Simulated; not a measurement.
# How long does r²SCAN take for AlGeSiH5F?

AlGeSiH5F has 9 atoms, and is taken here with a charge of +1 and with spin multiplicity 1. A run at the r²SCAN-D4/def2-SVP level (107 basis functions) took 1.3 s, on 2 threads of an Intel Xeon 6975P-C (Granite Rapids). Every run below took under ten seconds.

Neighbour distances include: Ge–Si 2.55 Å, Al–Ge 2.75 Å, Al–F 1.66 Å, Ge–H 1.89 Å. Single points, run with an electronic-structure code. Each run used 2 threads of an Intel Xeon 6975P-C (Granite Rapids).
- r²SCAN-D4 (def2-SVP, 107 functions; no search from other starts): 1.3 s; energy −2710.91208 hartree, HOMO–LUMO gap 3.47 eV
- HF (STO-3G, 46 functions): 0.18 s; energy −2677.10785 hartree

No cost ratio is given, since the runs differ in settings.

The r²SCAN-D4/def2-SVP run was launched with `dft run input.yaml --threads 2 --pin off --max-ram 4350MiB --events-out events.jsonl --progress --plain --runs-dir runs`.

Each time is the wall time of a single run on a shared host, where other jobs can slow it. The program was a development build of December 2026, and later builds may differ in speed. Unless noted, its times include a search for a lower state from other starts. Results belong to these settings; their convergence is not shown here.
